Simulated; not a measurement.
# CuN4 at 3 levels of theory: results, times and hardware

CuN4 has 5 atoms, and is taken here with a charge of +1 and with spin multiplicity 3, which need not be its ground state. A run at the PBE0-D4/def2-TZVP level (169 basis functions) finished in 74 s, on 2 threads of an Arm Neoverse V2. Every run below took under five minutes.

Neighbour distances: Cu–N 1.87 Å, N–N 1.11 Å. Single points, run with an electronic-structure code. Settings: def2-TZVP (169 functions); unrestricted; no search from other starts. Each run used 2 threads of an Arm Neoverse V2.
- PBE-D4 (started from an earlier run): 18 s; energy −1858.75884 hartree
- r²SCAN-D4 (started from an earlier run): 64 s; energy −1859.10953 hartree
- PBE0-D4: 74 s; energy −1858.73772 hartree

No ratio to PBE-D4 is drawn for r²SCAN-D4 or PBE0-D4, because of different settings or a start from an earlier run.

The PBE0-D4 run was launched with `dft run in.yaml --threads 2 --pin off --events-out ev --progress --plain --max-ram 4352MiB`.

Times are wall-clock times, each measured once on a shared host, where other jobs can slow it. The times of the program are those of a development build of December 2026. Results belong to these settings; their convergence is not shown here.
